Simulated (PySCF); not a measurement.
Timings for C3H5Cl3O2Si: CAM-B3LYP and PBE0

C3H5Cl3O2Si (SMILES O=C(CC(Cl)(Cl)Cl)O[SiH3]) has 14 atoms, and is taken here as neutral and with spin multiplicity 1. An NMR calculation at the PBE0/pcSseg-1 level (206 basis functions) needed 30 s in PySCF, on 1 thread of an Arm Neoverse V2.

Neighbour distances include: C–Cl 1.77 to 1.79 Å, Si–O 1.72 Å, C–O 1.20 to 1.33 Å, C–C 1.51 to 1.52 Å. NMR calculations, run with PySCF 2.14.0 (with in-house routines). Settings: pcSseg-1 (206 functions); density fitting. Each run used 1 thread of an Arm Neoverse V2.

Method     Mean C shielding (ppm)  Mean H shielding (ppm)  HOMO–LUMO gap (eV)  Wall time  Notes
CAM-B3LYP  64.4                    27.15                   10.33               40 s
PBE0       67.4                    26.98                   7.64                30 s       also field gradients

No ratio is drawn from the two times, since the runs differ in settings.

Times are wall-clock times, each measured once on a shared host, where other jobs can slow it. The results hold for the settings shown, and need not be converged.
